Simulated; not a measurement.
# Timings for BH2SO: PBE, CCSD(T) and more

BH2SO has 5 atoms, and is taken here as neutral and with spin multiplicity 2. A run at the CCSD(T)/def2-TZVPP level (132 basis functions) needed 53 s, on 2 threads of an Intel Xeon at 2.5 GHz. Every run below took under a minute.

Neighbour distances: B–S 1.66 Å, B–O 1.58 Å, O–H 0.97 to 0.98 Å. Single points, run with an electronic-structure code. Settings: def2-TZVPP (132 functions); unrestricted. Each one ran with 2 threads of an Intel Xeon at 2.5 GHz.
- PBE-D4: 4.2 s; energy −499.18041 hartree
- r²SCAN-D4: 6.5 s; energy −499.38927 hartree
- B3LYP-D4: 5.5 s; energy −499.49252 hartree
- PBE0-D4: 5.5 s; energy −499.21344 hartree
- ωB97M-V: 13 s; energy −499.40475 hartree
- CCSD(T) (7 frozen orbitals): 53 s; energy −498.79513 hartree, correlation energy −0.54735 hartree

No ratio to PBE-D4 is drawn for the higher levels, because of different settings or searches for a lower state.

The CCSD(T) run was launched with `dft run in.yaml --threads 2 --pin off --events-out ev --progress --plain --max-ram 4352MiB`.

Each time is the wall time of a single run on a host shared with other jobs, which makes it rough. The program was a development build of December 2026, and later builds may differ in speed. Unless noted, its times include a search for a lower state from other starts. The results hold for the settings shown, and need not be converged.
